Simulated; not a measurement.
Timings for C6H4OS: HF and r²SCAN

C6H4OS (SMILES C#Cc1ccc(S)o1) has 12 atoms, and is taken here as neutral and with spin multiplicity 1. A run at the r²SCAN-D4/def2-SVP level (136 basis functions) took 0.80 s, on 4 threads of an Intel Xeon 6975P-C (Granite Rapids). Every run below took under ten seconds.

Neighbour distances include: C–S 1.75 Å, C–O 1.34 to 1.36 Å, C–C 1.20 to 1.41 Å, S–H 1.33 Å. Single points, computed with an electronic-structure code. Hardware for each run: 4 threads of an Intel Xeon 6975P-C (Granite Rapids).

Method     Basis                     Energy (hartree)  Wall time  Notes
r²SCAN-D4  def2-SVP (136 functions)  −703.81356        0.80 s     no search from other starts
HF         STO-3G (48 functions)     −693.66164        0.14 s

No cost ratio is given, since the runs differ in settings.

The r²SCAN-D4/def2-SVP run was launched with:
    dft run input.yaml --threads 4 --pin off --max-ram 7830MiB --events-out events.jsonl --progress --plain --runs-dir runs

Each time is the wall time of a single run on a shared host, where other jobs can slow it. The times of the program are those of a development build of December 2026. Unless noted, its times include a search for a lower state from other starts. Results belong to these settings; their convergence is not shown here.
